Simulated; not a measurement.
# Timings for GaGeH3F2: HF and r²SCAN

GaGeH3F2 (SMILES [F][GaH2-][GeH+][F]) has 7 atoms, and is taken here as neutral and with spin multiplicity 1. A run at the r²SCAN-D4/def2-SVP level (107 basis functions) took 2.6 s, on 1 thread of an Intel Xeon at 2.7 GHz. Every run below took under ten seconds.

Neighbour distances include: Ga–Ge 2.83 Å, Ge–F 1.79 Å, Ga–F 1.75 Å, Ge–H 1.64 Å. Single points, run with an electronic-structure code. Hardware for each run: 1 thread of an Intel Xeon at 2.7 GHz.

| Method | Basis | Energy (hartree) | HOMO–LUMO gap (eV) | Wall time | Notes |
| --- | --- | --- | --- | --- | --- |
| r²SCAN-D4 | def2-SVP (107 functions) | −4202.60852 | 2.97 | 2.6 s | no search from other starts |
| HF | STO-3G (49 functions) | −4150.39214 | – | 0.65 s |  |

No ratio is drawn from the two times, since the runs differ in settings.

The r²SCAN-D4/def2-SVP run was launched with `dft run input.yaml --threads 1 --pin off --max-ram 2610MiB --events-out events.jsonl --progress --plain --runs-dir runs`.

Each time is the wall time of a single run on a host shared with other jobs, which makes it rough. The times of the program are those of a development build of December 2026. Unless noted, its times include a search for a lower state from other starts. Results belong to these settings; their convergence is not shown here.
